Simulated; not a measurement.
# What PBE and CCSD(T) cost for Ti2O3

Ti2O3 has 5 atoms, and is taken here with a charge of +1 and with spin multiplicity 4, which need not be its ground state. A run at the CCSD(T)/def2-SVP level (104 basis functions) needed 44 s, on 4 threads of an Arm Neoverse V2, building on an earlier run. Every run below took under a minute.

Neighbour distances: Ti–Ti 2.71 Å, Ti–O 1.75 to 1.90 Å. Single points, computed with an electronic-structure code. Settings: unrestricted; no search from other starts. Each run used 4 threads of an Arm Neoverse V2.

| Method | Basis | Energy (hartree) | Correlation energy (hartree) | Wall time | Notes |
| --- | --- | --- | --- | --- | --- |
| PBE-D4 | def2-TZVP (183 functions) | −1923.90639 | – | 11 s | started from an earlier run |
| r²SCAN-D4 | def2-TZVP (183 functions) | −1924.40231 | – | 28 s | started from an earlier run |
| HF | 6-31G (81 functions) | −1921.13689 | – | 1.6 s |  |
| B3LYP-D4 | def2-TZVP (183 functions) | −1924.58421 | – | 17 s | started from an earlier run |
| CAM-B3LYP-D4 | def2-TZVP (183 functions) | −1924.53847 | – | 20 s | started from an earlier run |
| PBE0-D4 | def2-TZVP (183 functions) | −1923.90751 | – | 39 s | started from an earlier run |
| MP2 | def2-TZVP (183 functions) | −1922.72389 | −1.28981 | 18 s | 13 frozen orbitals; started from an earlier run |
| CCSD(T) | def2-SVP (104 functions) | −1921.98750 | −1.06258 | 44 s | 13 frozen orbitals; started from an earlier run |

No ratio to PBE-D4/def2-TZVP is drawn for the higher levels, because of different settings or a start from an earlier run.

The CCSD(T)/def2-SVP run was launched with `dft run in.yaml --threads 4 --pin off --events-out ev --progress --plain --max-ram 4787MiB`.

Each time is the wall time of a single run on a host shared with other jobs, which makes it rough. The times of the program are those of a development build of December 2026. The results hold for the settings shown, and need not be converged.
